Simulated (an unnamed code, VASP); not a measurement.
GaAs at 7 levels of theory: results, times and hardware

The system is a crystal of composition GaAs. A run at the B3LYP level (2 atoms, 5×3×5 k mesh) finished in 17 s in the unnamed code, on one NVIDIA H100 GPU and 2 threads of an AMD EPYC 7R13 (Zen 3).

Cell: 2 atoms, space group Pmm2, edges of 2.675, 5.269 and 2.822 Å, angles of 90°, 19.89 Å³ per atom. Single points with forces and stress, run with the unnamed code. Settings: no spin polarisation.

Method   Basis        k mesh  Gap (eV)  Pressure (GPa)  Largest force (eV/Å)  Wall time  Hardware                                                 Notes
PBE      PAW, 420 eV  6×4×6   none      0.7             0.071                 0.99 s     1 thread, AMD EPYC 9R45 (Zen 5)
r²SCAN   PAW, 500 eV  10×5×9  none      −2.3            0.136                 27 s       2 threads, Intel Xeon at 2.5 GHz (Skylake/Cascade Lake)  also bands on a path and band characters
HF       PAW, 420 eV  5×3×5   none      1.4             0.117                 25 s       1 × NVIDIA H100 + 2 threads, AMD EPYC 7R13 (Zen 3)
B3LYP    PAW, 420 eV  5×3×5   none      1.9             0.130                 17 s       1 × NVIDIA H100 + 2 threads, AMD EPYC 7R13 (Zen 3)
PBE0     PAW, 420 eV  5×3×5   none      −3.5            0.099                 13 s       1 × NVIDIA H100 + 2 threads, AMD EPYC 7R13 (Zen 3)
PBEsol0  PAW, 420 eV  5×3×5   none      −5.8            0.112                 18 s       1 × NVIDIA H100 + 2 threads, AMD EPYC 7R13 (Zen 3)

No ratio to PBE is drawn for the higher levels, since the runs differ in hardware and settings.

The starting cell is the same as above. Relaxations of cell and atoms, run with the unnamed code. Settings: plane waves to 420 eV with PAW; no spin polarisation.

Method  k mesh  Relaxed volume (Å³/atom)  Gap (eV)  Wall time  Hardware
PBE     10×5×9  20.21                     none      22 s       2 threads, Intel Xeon Platinum 8488C (Sapphire Rapids)
HSE06   5×3×5   19.10                     none      85 s       1 × NVIDIA H100 + 2 threads, AMD EPYC 7R13 (Zen 3)

No cost ratio is given, since the runs differ in hardware and settings.

The cell is the same as at the start above. Single points with forces and stress, computed with VASP 6.6.1. Settings: no spin polarisation.

Method  Basis                         k mesh  Gap (eV)  Pressure (GPa)  Largest force (eV/Å)  Hardware
PBE     PAW (As_GW, Ga_d_GW), 500 eV  6×3×6   none      –               0.075                 1 MPI rank, Intel Xeon Platinum 8259CL (Cascade Lake)
r²SCAN  PAW (As, Ga_d), 520 eV        6×4×6   none      −1.4            0.155                 1 MPI rank, Intel Xeon Platinum 8259CL (Cascade Lake)
PBE0    PAW (As, Ga_d), 400 eV        6×4×6   none      −2.0            0.100                 1 MPI rank, Intel Xeon (Emerald Rapids)

Each step of the PBE0 (VASP) run was launched with:
    mpirun -np 1 vasp_std > vasp.out

Each time is the wall time of a single run on a shared host, where other jobs can slow it. Other jobs may have used the GPU too. The unnamed code was a development build of December 2026, and later builds may differ in speed. The 5×3×5 mesh is coarse, and a denser one would cost more. Results belong to these settings; their convergence is not shown here.
